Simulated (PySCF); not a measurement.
# Timings for C6H11O2: ωB97X and PBE0

C6H11O2 (SMILES C=C([O-])OCCCC) has 19 atoms, and is taken here with a charge of −1 and with spin multiplicity 1. An NMR calculation at the PBE0/pcSseg-1 level (191 basis functions) finished in 25 s in PySCF, on 1 thread of an Intel Xeon Platinum 8488C (Sapphire Rapids). Every run below took under a minute.

Neighbour distances: C–O 1.25 to 1.43 Å, C–C 1.38 to 1.53 Å, C–H 1.09 to 1.11 Å. NMR calculation, run with PySCF 2.14.0 (with in-house routines). Settings: pcSseg-1 (191 functions); density fitting. PBE0 took 25 s on 1 thread of an Intel Xeon Platinum 8488C (Sapphire Rapids). Result: mean C shielding 127.8 ppm, mean H shielding 29.70 ppm, HOMO–LUMO gap 4.27 eV.

The geometry is the same as above. Single point, computed with PySCF 2.14.0 (with in-house routines). Settings: ma-def2-TZVP (346 functions); density fitting. ωB97X-D3(BJ) took 38 s on 1 thread of an Intel Xeon Platinum 8488C (Sapphire Rapids). Result: energy −386.03290 hartree, HOMO–LUMO gap 5.81 eV.

Times are wall-clock times, each measured once on a host shared with other jobs, which makes it rough. Results belong to these settings; their convergence is not shown here.
